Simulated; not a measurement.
# How long does CCSD(T) take for BNH4?

BNH4 has 6 atoms, and is taken here as neutral and with spin multiplicity 3, which need not be its ground state. A run at the CCSD(T)/def2-TZVPP level (118 basis functions) needed 47 s, on 1 thread of an AMD EPYC (Zen 3). Every run below took under a minute.

Neighbour distances: B–N 1.59 Å, N–H 1.02 to 1.03 Å, B–H 1.21 Å. Single point, computed with an electronic-structure code. Settings: def2-TZVPP (118 functions); unrestricted. CCSD(T) (2 frozen orbitals) took 47 s on 1 thread of an AMD EPYC (Zen 3). Result: energy −81.72335 hartree, correlation energy −0.33813 hartree.

Another geometry was used too. Neighbour distances: B–N 1.62 Å, N–H 1.02 Å, B–H 1.22 Å. Single point, run with an electronic-structure code. Settings: def2-SVP (48 functions); unrestricted; no search from other starts. r²SCAN-D4 took 3.6 s on 1 thread of an AMD EPYC (Zen 3). Result: energy −81.75676 hartree.

A busy host probably lengthened the run of r²SCAN-D4.

The CCSD(T)/def2-TZVPP run was launched with `dft run input.yaml --threads 1 --pin off --max-ram 2610MiB --events-out events.jsonl --progress --plain --runs-dir runs`.

Times are wall-clock times, each measured once on a host shared with other jobs, which makes it rough. The times of the program are those of a development build of December 2026. Unless noted, its times include a search for a lower state from other starts. The results hold for the settings shown, and need not be converged.
